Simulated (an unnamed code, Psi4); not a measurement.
C2H5B: results and run times by method

C2H5B has 8 atoms, and is taken here as neutral and with spin multiplicity 3, which need not be its ground state.

Neighbour distances: C–C 1.34 Å, B–C 1.54 Å, C–H 1.09 Å, B–H 1.20 Å. Single points, run with the unnamed code. Settings: def2-TZVP (123 functions); unrestricted; no search from other starts. Each run used 4 threads of an Arm Neoverse V1.

Method     Energy (hartree)  Wall time  Notes
PBE-D4     −103.76371        1.2 s      started from an earlier run
r²SCAN-D4  −103.85934        2.2 s      started from an earlier run
PBE0-D4    −103.78949        1.6 s

No ratio to PBE-D4 is drawn for r²SCAN-D4 or PBE0-D4, because of different settings or a start from an earlier run.

Another geometry was used too. Neighbour distances: C–C 1.33 Å, B–C 1.54 Å, C–H 1.08 to 1.09 Å, B–H 1.17 Å. Single points, computed with Psi4 1.11. Settings: 6-311+G** (96 functions); unrestricted. Hardware for each run: 1 thread of an Intel Xeon Platinum 8488C (Sapphire Rapids).

Method      Energy (hartree)  Correlation energy (hartree)  Notes
DSD-PBEP86  −103.66325        –                             3 frozen orbitals
MP3         −103.51090        −0.39667                      3 frozen orbitals

⟨S²⟩ of the unrestricted determinant reaches 2.16, against 2.00 for a pure spin state.

The MP3/6-311+G** run was launched with:
    psi4 -n 1 job.dat job.out

Times are wall-clock times, each measured once on a shared host, where other jobs can slow it. The unnamed code was a development build of December 2026, and later builds may differ in speed. Results belong to these settings; their convergence is not shown here.
